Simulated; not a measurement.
Timings for C2H7FGeO2: PBE, CCSD(T) and more

C2H7FGeO2 (SMILES C[O][GeH]([F])[O]C) has 13 atoms, and is taken here as neutral and with spin multiplicity 1. A run at the CCSD(T)/def2-TZVPP level (301 basis functions) took 7.5 s, on one NVIDIA H100 GPU and 2 threads of an AMD EPYC 7R13 (Zen 3). Every run below took under ten seconds.

Neighbour distances include: Ge–F 1.74 Å, Ge–O 1.74 to 1.75 Å, C–O 1.41 to 1.42 Å, Ge–H 1.52 Å. Single points, computed with an electronic-structure code. Hardware for each run: one NVIDIA H100 GPU and 2 threads of an AMD EPYC 7R13 (Zen 3).

Method     Basis                       Energy (hartree)  Correlation energy (hartree)  HOMO–LUMO gap (eV)  Dipole (D)  Wall time  Notes
PBE-D4     def2-TZVPP (301 functions)  −2407.25141       –                             6.12                1.19        2.2 s      also forces
r²SCAN-D4  def2-TZVPP (301 functions)  −2407.75776       –                             6.89                1.23        2.7 s      also forces
PBE0-D4    def2-TZVPP (301 functions)  −2407.31657       –                             8.84                –           2.2 s
ωB97M-V    def2-TZVPP (301 functions)  −2407.69669       –                             13.18               1.25        3.8 s      also forces
ωB97X-V    def2-TZVPP (301 functions)  −2407.63330       –                             13.53               –           3.3 s
B2PLYP     def2-TZVPP (301 functions)  −2407.33862       –                             –                   –           3.0 s      14 frozen orbitals
MP2        def2-QZVPP (584 functions)  −2406.29052       −1.67156                      –                   –           4.7 s      14 frozen orbitals
CCSD(T)    def2-TZVPP (301 functions)  −2405.95884       −1.39844                      –                   –           7.5 s      14 frozen orbitals

No ratio to PBE-D4/def2-TZVPP is drawn for the higher levels, because of different settings or a GPU on a shared host.

The CCSD(T)/def2-TZVPP run was launched with:
    dft run in.yaml --threads 2 --pin off --events-out ev --progress --plain --max-ram 22528MiB --backend cuda --devices 0, --max-vram 18GiB

Each time is the wall time of a single run on a host shared with other jobs, which makes it rough. Other jobs may have used the GPU too. The program was a development build of December 2026, and later builds may differ in speed. Unless noted, its times include a search for a lower state from other starts. Results belong to these settings; their convergence is not shown here.
